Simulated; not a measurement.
# Timings for CH2FGaO: LDA, CCSD(T) and more

CH2FGaO has 6 atoms, and is taken here as neutral and with spin multiplicity 1. A run at the CCSD(T)/def2-TZVPP level (169 basis functions) finished in 47 s, on 2 threads of an Arm Neoverse V2.

Neighbour distances: Ga–F 1.82 Å, C–O 1.21 Å, C–H 1.10 Å. No bond of normal length joins GaF and CH2O, which come within 2.18 Å. Single points, computed with an electronic-structure code. Hardware for each run: 2 threads of an Arm Neoverse V2.

| Method | Basis | Energy (hartree) | Correlation energy (hartree) | HOMO–LUMO gap (eV) | Dipole (D) | Wall time | Notes |
| --- | --- | --- | --- | --- | --- | --- | --- |
| LDA | def2-TZVPP (169 functions) | −2134.79304 | – | 2.81 | – | 0.85 s |  |
| BLYP-D4 | def2-TZVPP (169 functions) | −2139.42125 | – | 2.92 | – | 1.4 s |  |
| B97M-V | def2-TZVPP (169 functions) | −2138.92663 | – | 3.35 | – | 6.5 s |  |
| r²SCAN-D4 | def2-TZVPP (169 functions) | −2139.24230 | – | 3.35 | 2.23 | 3.5 s | also forces |
| HF | aug-pcseg-2 (243 functions) | −2136.71436 | – | – | – | 1.8 s |  |
| BHLYP-D4 | def2-TZVPP (169 functions) | −2139.24171 | – | 7.33 | – | 2.1 s |  |
| HSE06-D4 | def2-TZVPP (169 functions) | −2138.87051 | – | 4.33 | – | 2.2 s |  |
| PBE0-D4 | def2-TZVPP (169 functions) | −2138.88079 | – | 5.13 | – | 2.0 s |  |
| B2PLYP | def2-TZVPP (169 functions) | −2138.86395 | – | – | – | 3.8 s | 12 frozen orbitals |
| MP2 | def2-QZVPP (320 functions) | −2137.91865 | −1.15330 | – | – | 12 s | 12 frozen orbitals |
| RPA@PBE | def2-TZVPP (169 functions) | −2137.95610 | −1.30732 | – | – | 4.7 s | 12 frozen orbitals |
| CCSD(T) | def2-TZVPP (169 functions) | −2137.60595 | −0.89090 | – | – | 47 s | 12 frozen orbitals |

On like hardware and at like settings, B2PLYP/def2-TZVPP took about 2.7 times as long as BLYP-D4/def2-TZVPP, RPA@PBE/def2-TZVPP about 3.3 times and CCSD(T)/def2-TZVPP about 33 times. No ratio to BLYP-D4/def2-TZVPP is drawn for r²SCAN-D4/def2-TZVPP or MP2/def2-QZVPP, since the runs differ in settings.

The CCSD(T)/def2-TZVPP run was launched with `dft run in.yaml --threads 2 --pin off --events-out ev --progress --plain --max-ram 4352MiB`.

Times are wall-clock times, each measured once on a shared host, where other jobs can slow it. The program was a development build of December 2026, and later builds may differ in speed. Unless noted, its times include a search for a lower state from other starts. The results hold for the settings shown, and need not be converged.
